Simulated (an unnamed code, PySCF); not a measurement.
# CH10NPSi2 at 4 levels of theory: results, times and hardware

CH10NPSi2 (SMILES C[SiH](N)P[SiH3]) has 15 atoms, and is taken here as neutral and with spin multiplicity 1. A run at the CCSD(T)/def2-SVP level (132 basis functions) took 18 s in the unnamed code, on 2 threads of an Intel Xeon at 2.7 GHz.

Neighbour distances include: Si–P 2.27 to 2.28 Å, Si–N 1.74 Å, Si–C 1.88 Å, P–H 1.43 Å. Single points, run with the unnamed code. Each run used 2 threads of an Intel Xeon at 2.7 GHz.
- MP2 (def2-TZVPP, 328 functions; 17 frozen orbitals): 19 s; energy −1017.67637 hartree, correlation energy −0.80673 hartree
- CCSD(T) (def2-SVP, 132 functions; 17 frozen orbitals): 18 s; energy −1017.17067 hartree, correlation energy −0.74112 hartree

No cost ratio is given, since the runs differ in settings.

Another geometry was used too. Neighbour distances include: Si–P 2.26 to 2.27 Å, Si–N 1.73 Å, Si–C 1.87 Å, P–H 1.43 Å. NMR calculation with field gradients, computed with PySCF 2.14.0 (with in-house routines). Settings: pcSseg-1 (156 functions); density fitting; PBE0. Result: mean C shielding 184.4 ppm, mean H shielding 29.31 ppm, HOMO–LUMO gap 7.50 eV.

Another geometry was used too. Neighbour distances include: Si–P 2.22 to 2.25 Å, Si–N 1.72 Å, Si–C 1.90 Å, P–H 1.38 Å. Single point, run with the unnamed code. Settings: def2-SVP (132 functions); no search from other starts. r²SCAN-D4 took 2.6 s on 2 threads of an Intel Xeon at 2.7 GHz. Result: energy −1018.75739 hartree.

The CCSD(T)/def2-SVP run was launched with `dft run input.yaml --threads 2 --pin off --max-ram 5220MiB --events-out events.jsonl --progress --plain --runs-dir runs`.

Each time is the wall time of a single run on a host shared with other jobs, which makes it rough. The times of the unnamed code are those of a development build of December 2026. Unless noted, its times include a search for a lower state from other starts. Results belong to these settings; their convergence is not shown here.
